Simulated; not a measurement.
# SnGeSiH4 at 2 levels of theory: results, times and hardware

SnGeSiH4 (SMILES [SiH2]=[GeH][SnH]) has 7 atoms, and is taken here as neutral and with spin multiplicity 1. A run at the r²SCAN-D4/def2-SVP level (96 basis functions) finished in 1.7 s, on 2 threads of an Intel Xeon Platinum 8259CL (Cascade Lake). Every run below took under ten seconds.

Neighbour distances include: Sn–Ge 2.72 Å, Ge–Si 2.30 Å, Sn–H 1.86 Å, Ge–H 1.61 Å. Single points, run with an electronic-structure code. Each one ran with 2 threads of an Intel Xeon Platinum 8259CL (Cascade Lake).
- r²SCAN-D4 (def2-SVP, 96 functions; no search from other starts; core potential): 1.7 s; energy −2582.84130 hartree, HOMO–LUMO gap 1.82 eV
- HF (STO-3G, 58 functions): 0.85 s; energy −8302.84278 hartree

No cost ratio is given, since the runs differ in settings.

The r²SCAN-D4/def2-SVP run was launched with `dft run input.yaml --threads 2 --pin off --max-ram 4350MiB --events-out events.jsonl --progress --plain --runs-dir runs`.

Each time is the wall time of a single run on a host shared with other jobs, which makes it rough. The program was a development build of December 2026, and later builds may differ in speed. Unless noted, its times include a search for a lower state from other starts. Results belong to these settings; their convergence is not shown here.
